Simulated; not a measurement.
# HfAu3SnGe: results and run times by method

The system is a crystal of composition HfAu3SnGe. A run at the r²SCAN level (6 atoms, 6×6×8 k mesh) needed 69 s, on 1 thread of an Arm Neoverse V1.

Cell: 6 atoms, space group P-6m2, edges of 5.572, 5.572 and 4.780 Å, angles of 90°, 90° and 120°, 21.42 Å³ per atom. Single points with forces and stress, run with an electronic-structure code. Settings: a 6×6×8 k mesh; no spin polarisation. Each one ran with 1 thread of an Arm Neoverse V1.

| Method | Basis | Gap (eV) | Pressure (GPa) | Largest force (eV/Å) | Wall time | Notes |
| --- | --- | --- | --- | --- | --- | --- |
| PBE | PAW, 420 eV | none | 0.0 | 0.005 | 3.6 min | also bands on a path, DOS, Bader charges, populations and fields on a grid |
| r²SCAN | PAW, 500 eV | none | −2.7 | 0.035 | 69 s |  |

No ratio is drawn from the two times, since the runs differ in settings.

The r²SCAN run was launched with `dft run input.yaml --threads 1 --pin off --max-ram 2560MiB --backend cpu --events-out ev --progress --plain --runs-dir out`.

Each time is the wall time of a single run on a shared host, where other jobs can slow it. The times of the program are those of a development build of December 2026. Results belong to these settings; their convergence is not shown here.
